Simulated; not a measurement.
# How long does CCSD(T) take for CuS?

CuS has 2 atoms, and is taken here with a charge of +1 and with spin multiplicity 3, which need not be its ground state. A run at the CCSD(T)/def2-QZVPP level (170 basis functions) finished in 41 s, on one NVIDIA H100 GPU and 1 thread of an AMD EPYC 7R13 (Zen 3).

Neighbour distances: Cu–S 2.08 Å. Single points, computed with an electronic-structure code. Settings: unrestricted.

| Method | Basis | Energy (hartree) | Correlation energy (hartree) | Wall time | Hardware | Notes |
| --- | --- | --- | --- | --- | --- | --- |
| PBE | def2-SVP (49 functions) | −2037.59533 | – | 7.5 s | 1 thread, Arm Neoverse V1 |  |
| revPBE | def2-SVP (49 functions) | −2037.84333 | – | 8.0 s | 1 thread, Arm Neoverse V1 |  |
| r²SCAN | def2-SVP (49 functions) | −2037.97563 | – | 11 s | 1 thread, Arm Neoverse V1 |  |
| HF | def2-SVP (49 functions) | −2035.84622 | – | 2.5 s | 1 thread, Arm Neoverse V1 |  |
| B3LYP | def2-SVP (49 functions) | −2038.07555 | – | 2.6 s | 1 thread, Arm Neoverse V1 |  |
| PBE0 | def2-SVP (49 functions) | −2037.63092 | – | 2.1 s | 1 thread, Arm Neoverse V1 |  |
| ωB97M-V | def2-SVP (49 functions) | −2037.90461 | – | 9.5 s | 1 thread, Arm Neoverse V1 |  |
| B2PLYP | def2-SVP (49 functions) | −2037.54491 | – | 3.4 s | 1 thread, Arm Neoverse V1 | 14 frozen orbitals |
| RPA@PBE | def2-SVP (49 functions) | −2036.34436 | −0.55901 | 11 s | 1 thread, Arm Neoverse V1 | 14 frozen orbitals |
| CCSD(T) | def2-SVP (49 functions) | −2036.22405 | −0.37783 | 39 s | 1 thread, Arm Neoverse V1 | 14 frozen orbitals |
| CCSD(T) | def2-QZVPP (170 functions) | −2036.88627 | −0.62399 | 41 s | 1 × NVIDIA H100 + 1 thread, AMD EPYC 7R13 (Zen 3) | 14 frozen orbitals |
| CCSDT(Q) | def2-SVP (49 functions) | −2036.22287 | −0.37664 | 93 s | 1 thread, Arm Neoverse V1 | 14 frozen orbitals |

No ratio to PBE/def2-SVP is drawn for the higher levels, because of different hardware or settings or searches for a lower state. CCSDT(Q)/def2-SVP lies 1.18 millihartree above CCSD(T)/def2-SVP.

The CCSD(T)/def2-QZVPP run was launched with `dft run in.yaml --threads 1 --pin off --events-out ev --progress --plain --max-ram 24576MiB --backend cuda --devices 0, --max-vram 18GiB`.

Each time is the wall time of a single run on a host shared with other jobs, which makes it rough. Other jobs may have used the GPU too. The times of the program are those of a development build of December 2026. Unless noted, its times include a search for a lower state from other starts. Results belong to these settings; their convergence is not shown here.
